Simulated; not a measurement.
# CuSi2NH6O at 4 levels of theory: results, times and hardware

CuSi2NH6O has 11 atoms, and is taken here as neutral and with spin multiplicity 1. A run at the CCSD(T)/def2-SVP level (125 basis functions) finished in 37 s, on 2 threads of an Arm Neoverse V2. Every run below took under a minute.

Neighbour distances include: Cu–Si 2.15 to 2.70 Å, Cu–N 1.94 Å, Si–O 1.63 to 1.79 Å, Si–N 1.85 Å. Single points, computed with an electronic-structure code. Each one ran with 2 threads of an Arm Neoverse V2.

| Method | Basis | Energy (hartree) | Correlation energy (hartree) | HOMO–LUMO gap (eV) | Dipole (D) | Wall time | Notes |
| --- | --- | --- | --- | --- | --- | --- | --- |
| PBE0 | def2-SVPD (173 functions) | −2352.06006 | – | 4.78 | 5.45 | 9.0 s | also forces |
| MP2 | def2-TZVPP (294 functions) | −2351.37428 | −1.59797 | – | – | 14 s | 17 frozen orbitals |
| CCSD(T) | def2-SVP (125 functions) | −2350.17297 | −1.00117 | – | – | 37 s | 17 frozen orbitals |

No ratio to PBE0/def2-SVPD is drawn for MP2/def2-TZVPP or CCSD(T)/def2-SVP, since the runs differ in settings.

Another geometry was used too. Neighbour distances include: Cu–Si 2.24 to 2.93 Å, Cu–N 2.01 Å, Si–O 1.57 to 1.79 Å, Si–N 1.84 Å. Single point, computed with an electronic-structure code. Settings: def2-SVP (125 functions); no search from other starts. r²SCAN-D4 took 4.2 s on 2 threads of an Arm Neoverse V2. Result: energy −2352.53653 hartree, HOMO–LUMO gap 3.13 eV.

The CCSD(T)/def2-SVP run was launched with `dft run input.yaml --threads 2 --pin off --max-ram 4350MiB --events-out events.jsonl --progress --plain --runs-dir runs`.

Times are wall-clock times, each measured once on a shared host, where other jobs can slow it. The program was a development build of December 2026, and later builds may differ in speed. Unless noted, its times include a search for a lower state from other starts. The results hold for the settings shown, and need not be converged.
